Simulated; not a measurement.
# LiMgGeNH at 2 levels of theory: results, times and hardware

LiMgGeNH (SMILES [Li]1[Mg]2[NH][Ge]12) has 5 atoms, and is taken here as neutral and with spin multiplicity 2. A run at the CCSD(T)/def2-SVP level (78 basis functions) finished in 29 s, on 1 thread of an Arm Neoverse V2. Every run below took under a minute.

Neighbour distances include: Mg–Ge 2.89 Å, Ge–N 1.81 Å, Li–Ge 2.79 Å, Mg–N 2.00 Å. Single points, computed with an electronic-structure code. Settings: unrestricted. Each run used 1 thread of an Arm Neoverse V2.
- MP2 (def2-TZVPP, 144 functions; 11 frozen orbitals): 23 s; energy −2338.14581 hartree, correlation energy −0.66377 hartree
- CCSD(T) (def2-SVP, 78 functions; 11 frozen orbitals): 29 s; energy −2337.52087 hartree, correlation energy −0.44828 hartree

No ratio is drawn from the two times, since the runs differ in settings. ⟨S²⟩ of the unrestricted determinant reaches 1.07, against 0.75 for a pure spin state.

The CCSD(T)/def2-SVP run was launched with `dft run input.yaml --threads 1 --pin off --max-ram 2610MiB --events-out events.jsonl --progress --plain --runs-dir runs`.

Each time is the wall time of a single run on a shared host, where other jobs can slow it. The program was a development build of December 2026, and later builds may differ in speed. Unless noted, its times include a search for a lower state from other starts. The results hold for the settings shown, and need not be converged.
